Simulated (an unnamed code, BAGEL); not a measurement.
# How long does B3LYP take for C2H3F2O?

C2H3F2O has 8 atoms, and is taken here with a charge of +1 and with spin multiplicity 1. A run at the B3LYP/cc-pVDZ level (85 basis functions) took 6.6 s in BAGEL, on 1 thread of an Arm Neoverse V2. Every run below took under ten seconds.

Neighbour distances: C–F 1.35 Å, C–O 1.35 to 1.37 Å, C–H 1.07 to 1.11 Å. Single points, run with BAGEL 1.2.2. Settings: cc-pVDZ (85 functions); density fitting with qzvpp-jkfit. Each run used 1 thread of an Arm Neoverse V2.
- HF: 1.3 s; energy −350.88013 hartree, HOMO–LUMO gap 14.39 eV
- B3LYP: 6.6 s; energy −352.55240 hartree, HOMO–LUMO gap 4.62 eV
- PBE0: 6.3 s; energy −352.19576 hartree, HOMO–LUMO gap 5.17 eV

No ratio to HF is drawn for B3LYP or PBE0, because of a very short run.

Another geometry was used too. Neighbour distances: C–F 1.31 Å, C–O 1.23 to 1.47 Å, C–H 1.10 to 1.11 Å. Single point, computed with the unnamed code. Settings: def2-SVP (85 functions); no search from other starts. r²SCAN-D4 took 4.8 s on 1 thread of an AMD EPYC (Zen 3). Result: energy −352.13486 hartree.

The B3LYP/cc-pVDZ run was launched with `BAGEL_NUM_THREADS=1 BAGEL input.json > input.out`.

Times are wall-clock times, each measured once on a host shared with other jobs, which makes it rough. The times of the unnamed code are those of a development build of December 2026. Results belong to these settings; their convergence is not shown here.
